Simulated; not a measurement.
# How long does RPA@PBE take for AlNHS?

AlNHS has 4 atoms, and is taken here with a charge of +1 and with spin multiplicity 3, which need not be its ground state. A run at the RPA@PBE/cc-pVDZ level (55 basis functions) took 24 s, on 1 thread of an Arm Neoverse N1. Every run below took under a minute.

Neighbour distances: Al–S 2.12 Å, Al–N 1.85 Å, N–H 1.02 Å. Single points, computed with an electronic-structure code. Settings: cc-pVDZ (55 functions). Hardware for each run: 1 thread of an Arm Neoverse N1.

| Method | Energy (hartree) | Correlation energy (hartree) | Wall time | Notes |
| --- | --- | --- | --- | --- |
| PBE | −695.21133 | – | 21 s | unrestricted |
| r²SCAN | −695.49584 | – | 28 s | unrestricted; also forces |
| HF | −694.16165 | – | 8.5 s | unrestricted |
| B3LYP | −695.60738 | – | 10 s | unrestricted |
| BHLYP | −695.53667 | – | 31 s | unrestricted |
| CAM-B3LYP | −695.54453 | – | 13 s | unrestricted |
| B2PLYP | −695.24878 | – | 38 s | 11 frozen orbitals; unrestricted |
| MP2 | −694.40110 | −0.29740 | 12 s | 11 frozen orbitals; restricted open-shell; also forces |
| RPA@PBE | −694.62423 | −0.56658 | 24 s | 11 frozen orbitals; unrestricted |

No ratio to PBE is drawn for the higher levels, because of different settings or searches for a lower state. ⟨S²⟩ of the unrestricted determinant reaches 2.95, against 2.00 for a pure spin state.

The RPA@PBE run was launched with `dft run in.yaml --threads 1 --pin off --events-out ev --progress --plain --max-ram 2393MiB`.

Times are wall-clock times, each measured once on a host shared with other jobs, which makes it rough. The program was a development build of December 2026, and later builds may differ in speed. Unless noted, its times include a search for a lower state from other starts. Results belong to these settings; their convergence is not shown here.
